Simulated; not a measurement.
# GaSb: results and run times by method

The system is a periodic cell of composition GaSb. A run at the HSE06 level (54 atoms, 1×1×1 shifted k mesh) finished in 65 s, on one NVIDIA H100 GPU and 4 threads of an AMD EPYC 7R13 (Zen 3).

Cell: 54 atoms, space group F-43m, edges of 13.009 Å, angles of 60°, 28.83 Å³ per atom. Single points with forces and stress, computed with an electronic-structure code. Settings: no spin polarisation. Hardware for each run: one NVIDIA H100 GPU and 4 threads of an AMD EPYC 7R13 (Zen 3).
- PBE (plane waves to 420 eV with PAW (an earlier set); 2×2×2 shifted mesh): 2.0 s; gap 0.56 eV, pressure 1.9 GPa, largest force 0.015 eV/Å
- r²SCAN (plane waves to 500 eV with PAW (an earlier set); 1×1×1 shifted mesh): 2.5 s; gap 0.86 eV, pressure 0.7 GPa, largest force 0.002 eV/Å
- HSE06 (plane waves to 420 eV with PAW (an earlier set); 1×1×1 shifted mesh): 65 s; pressure 0.9 GPa, largest force 0.008 eV/Å

No ratio to PBE is drawn for r²SCAN or HSE06, since the runs differ in settings. At one k point in this cell, the results of HSE06 may be off.

Each time is the wall time of a single run on a host shared with other jobs, which makes it rough. Other jobs may have used the GPU too. The program was a development build of December 2026, and later builds may differ in speed. Gaps are read on the k mesh, which can miss the band edges. The results hold for the settings shown, and need not be converged.
